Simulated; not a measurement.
# The cost of calculations on LaP5

The system is a periodic cell of composition LaP5. A relaxation of cell and atoms at the r²SCAN level (24 atoms, 6×4×4 k mesh) took 14 min, on 4 threads of an Arm Neoverse V2.

Starting cell: 24 atoms, space group P2_1/m, edges of 5.594, 9.729 and 9.876 Å, angles of 90°, 105° and 90°, 21.64 Å³ per atom. Relaxation of cell and atoms, run with an electronic-structure code. Settings: plane waves to 500 eV with PAW; a 6×4×4 k mesh; no spin polarisation. r²SCAN took 14 min on 4 threads of an Arm Neoverse V2. Result: relaxed volume 21.90 Å³/atom, gap 0.31 eV.

Starting cell: 24 atoms, space group P2_1/m, edges of 5.594, 9.729 and 9.876 Å, angles of 90°, 105° and 90°, 21.64 Å³ per atom. Relaxation of cell and atoms, computed with an electronic-structure code. Further output: fields on a grid. Settings: plane waves to 420 eV with PAW; an 8×4×4 k mesh; no spin polarisation. PBE took 7.5 min on 4 threads of an Arm Neoverse V2. Result: relaxed volume 21.57 Å³/atom, gap 0.15 eV.

The r²SCAN run was launched with `dft run input.yaml --threads 4 --pin off --max-ram 8192MiB --backend cpu --events-out ev --progress --plain --runs-dir out`.

Each time is the wall time of a single run on a host shared with other jobs, which makes it rough. The program was a development build of December 2026, and later builds may differ in speed. Gaps are read on the k mesh, which can miss the band edges. Results belong to these settings; their convergence is not shown here.
